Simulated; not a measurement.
Timings for CaCrF6: PBE and r²SCAN

The system is a crystal of composition CaCrF6. A relaxation of the atoms at the r²SCAN level (8 atoms, 4×4×4 k mesh) needed 89 s, on 2 threads of an Arm Neoverse V1, building on an earlier run.

Starting cell: 8 atoms, space group R-3, edges of 5.606 Å, angles of 56.5°, 14.32 Å³ per atom. Relaxation of the atoms, run with an electronic-structure code. Further output: DOS, Bader charges, populations and fields on a grid. Settings: plane waves to 500 eV with PAW; a 4×4×4 k mesh; spin-polarised; started from an earlier run. r²SCAN took 89 s on 2 threads of an Arm Neoverse V1. Result: gap 0.73 eV, net moment 2.00 μB.

Starting cell: 8 atoms, space group R-3, edges of 5.769 Å, angles of 57.7°, 16.07 Å³ per atom. Relaxation of cell and atoms, computed with an electronic-structure code. Further output: populations. Settings: plane waves to 420 eV with PAW; a 12×12×12 k mesh; spin-polarised. PBE took 28 min on 1 thread of an AMD EPYC 9R45 (Zen 5). Result: relaxed volume 16.94 Å³/atom, no gap, net moment 2.00 μB.

The r²SCAN run was launched with:
    dft run input.yaml --threads 2 --pin off --max-ram 4096MiB --backend cpu --events-out ev --progress --plain --runs-dir out

Each time is the wall time of a single run on a shared host, where other jobs can slow it. The program was a development build of December 2026, and later builds may differ in speed. With spin, its times can include a search for a lower state. Gaps are read on the k mesh, which can miss the band edges. Results belong to these settings; their convergence is not shown here.
